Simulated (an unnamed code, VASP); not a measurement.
# PdS2: results and run times by method

The system is a crystal of composition PdS2. A run at the HSE06 level (3 atoms, 6×6×6 k mesh) took 43 min in VASP, with 1 MPI rank on an Intel Xeon.

Cell: 3 atoms, space group Fm-3m, edges of 4.212 Å, angles of 60°, 17.61 Å³ per atom. Single points, computed with VASP 6.6.1. Settings: a 6×6×6 k mesh; no spin polarisation.

| Method | Basis | Gap (eV) | Pressure (GPa) | Wall time | Hardware | Notes |
| --- | --- | --- | --- | --- | --- | --- |
| PBE | PAW (Pd, S), 500 eV | none | 0.8 | 15 s | 1 MPI rank, AMD EPYC (Zen 5) |  |
| r²SCAN | PAW (Pd, S), 550 eV | none | −0.1 | 55 s | 1 MPI rank, Intel Xeon | also fields on a grid |
| HSE06 | PAW (Pd, S), 400 eV | none | −3.1 | 43 min | 1 MPI rank, Intel Xeon |  |

No ratio to PBE is drawn for r²SCAN or HSE06, since the runs differ in hardware and settings. The times of r²SCAN and HSE06 include a first step with PBE, which took 15 s and 8.0 s.

The cell is the same as above. Single points with forces and stress, computed with the unnamed code. Settings: no spin polarisation. Each one ran with 4 threads of an Arm Neoverse N1.

| Method | Basis | k mesh | Gap (eV) | Pressure (GPa) | Notes |
| --- | --- | --- | --- | --- | --- |
| PBE | PAW, 420 eV | 6×6×6 | none | 0.9 | also fields on a grid |
| r²SCAN | PAW, 500 eV | 6×6×6 | none | 0.0 |  |
| HSE06 | PAW, 420 eV | 4×4×4 | none | −2.8 |  |

No ratio to PBE is drawn for r²SCAN or HSE06, since the runs differ in settings.

The starting cell is the same as above. Relaxation of cell and atoms, run with VASP 6.6.1. Settings: plane waves to 500 eV with PAW (Pd, S); a 4×4×4 k mesh; no spin polarisation. HSE06 took 58 min with 1 MPI rank on an AMD EPYC (Zen 5). Result: relaxed volume 17.18 Å³/atom, no gap.

The time of HSE06 includes a first relaxation with PBE, which took 16 s.

Starting cell: 3 atoms, space group Fm-3m, edges of 4.224 Å, angles of 60°, 17.76 Å³ per atom. Relaxations of cell and atoms, run with VASP 6.6.1. Settings: a 6×6×6 k mesh; no spin polarisation. Each one ran with 1 MPI rank on an Intel Xeon.

| Method | Basis | Relaxed volume (Å³/atom) | Gap (eV) | Wall time |
| --- | --- | --- | --- | --- |
| PBEsol | PAW (Pd, S), 500 eV | 16.93 | none | 36 s |
| r²SCAN | PAW (Pd, S), 550 eV | 17.60 | none | 2.3 min |

No cost ratio is given, since the runs differ in settings. The time of r²SCAN includes a first relaxation with PBE, which took 33 s.

Each step of the HSE06 (VASP, single point) run was launched with `mpirun -np 1 vasp_std > vasp.out`.

Each time is the wall time of a single run on a shared host, where other jobs can slow it. The 4×4×4 mesh is coarse, and a denser one would cost more. The results hold for the settings shown, and need not be converged.
